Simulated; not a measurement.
# How long does PBE0 take for CH6GaNSi?

CH6GaNSi has 10 atoms, and is taken here as neutral and with spin multiplicity 3, which need not be its ground state. A run at the PBE0/def2-TZVPD level (225 basis functions) finished in 41 s, on 2 threads of an Intel Xeon at 2.5 GHz (Skylake/Cascade Lake).

Neighbour distances include: Ga–N 1.90 Å, Si–N 1.74 Å, Si–C 1.88 Å, Si–H 1.50 Å. Single point, computed with an electronic-structure code. Settings: def2-TZVPD (225 functions); unrestricted. PBE0 took 41 s on 2 threads of an Intel Xeon at 2.5 GHz (Skylake/Cascade Lake). Result: energy −2310.31281 hartree.

Another geometry was used too. Neighbour distances include: Ga–N 1.93 Å, Si–N 1.73 Å, Si–C 1.90 Å, Si–H 1.48 Å. Single point, computed with an electronic-structure code. Settings: def2-SVP (108 functions); unrestricted; no search from other starts. r²SCAN-D4 took 7.8 s on 2 threads of an Intel Xeon at 2.5 GHz (Skylake/Cascade Lake). Result: energy −2310.25101 hartree.

The PBE0/def2-TZVPD run was launched with `dft run input.yaml --threads 2 --pin off --max-ram 4350MiB --events-out events.jsonl --progress --plain --runs-dir runs`.

Each time is the wall time of a single run on a shared host, where other jobs can slow it. The times of the program are those of a development build of December 2026. Unless noted, its times include a search for a lower state from other starts. Results belong to these settings; their convergence is not shown here.
